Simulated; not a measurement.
# How long does CCSD(T) take for C3H8GeO?

C3H8GeO (SMILES C[CH](C)[Ge][OH]) has 13 atoms, and is taken here as neutral and with spin multiplicity 1. A run at the CCSD(T)/def2-TZVPP level (284 basis functions) needed 8.2 min, on 4 threads of an Arm Neoverse V1. Every run below took under ten minutes.

Neighbour distances include: Ge–O 1.79 Å, Ge–C 2.03 Å, C–C 1.52 to 1.53 Å, O–H 0.96 Å. Single points, computed with an electronic-structure code. Each run used 4 threads of an Arm Neoverse V1.

| Method | Basis | Energy (hartree) | Correlation energy (hartree) | HOMO–LUMO gap (eV) | Dipole (D) | Wall time | Notes |
| --- | --- | --- | --- | --- | --- | --- | --- |
| BLYP-D4 | def2-TZVPP (284 functions) | −2271.45111 | – | 2.56 | – | 3.3 s |  |
| revPBE-D4 | def2-TZVPP (284 functions) | −2271.26165 | – | 2.64 | – | 3.3 s |  |
| B97M-V | def2-TZVPP (284 functions) | −2271.03949 | – | 2.97 | – | 15 s |  |
| r²SCAN-D4 | def2-TZVPP (284 functions) | −2271.32950 | – | 2.90 | 2.23 | 7.5 s | also forces |
| BHLYP-D4 | def2-TZVPP (284 functions) | −2271.32585 | – | 6.27 | – | 5.5 s |  |
| HSE06-D4 | def2-TZVPP (284 functions) | −2270.95645 | – | 3.69 | – | 5.5 s |  |
| PBE0-D4 | def2-TZVPP (284 functions) | −2270.96746 | – | 4.46 | – | 4.8 s |  |
| B2PLYP | def2-TZVPP (284 functions) | −2270.91942 | – | – | – | 9.5 s | 13 frozen orbitals |
| MP2 | def2-QZVPP (557 functions) | −2269.95233 | −1.32839 | – | – | 56 s | 13 frozen orbitals |
| RPA@PBE | def2-TZVPP (284 functions) | −2270.13182 | −1.62828 | – | – | 11 s | 13 frozen orbitals |
| CCSD(T) | def2-TZVPP (284 functions) | −2269.66114 | −1.08840 | – | – | 8.2 min | 13 frozen orbitals |

At the same numerical settings on the same kind of machine, B2PLYP/def2-TZVPP took about 2.9 times as long as BLYP-D4/def2-TZVPP, RPA@PBE/def2-TZVPP about 3.3 times and CCSD(T)/def2-TZVPP about 150 times. No ratio to BLYP-D4/def2-TZVPP is drawn for r²SCAN-D4/def2-TZVPP or MP2/def2-QZVPP, since the runs differ in settings.

The CCSD(T)/def2-TZVPP run was launched with `dft run in.yaml --threads 4 --pin off --events-out ev --progress --plain --max-ram 11315MiB`.

Each time is the wall time of a single run on a shared host, where other jobs can slow it. The program was a development build of December 2026, and later builds may differ in speed. Unless noted, its times include a search for a lower state from other starts. Results belong to these settings; their convergence is not shown here.
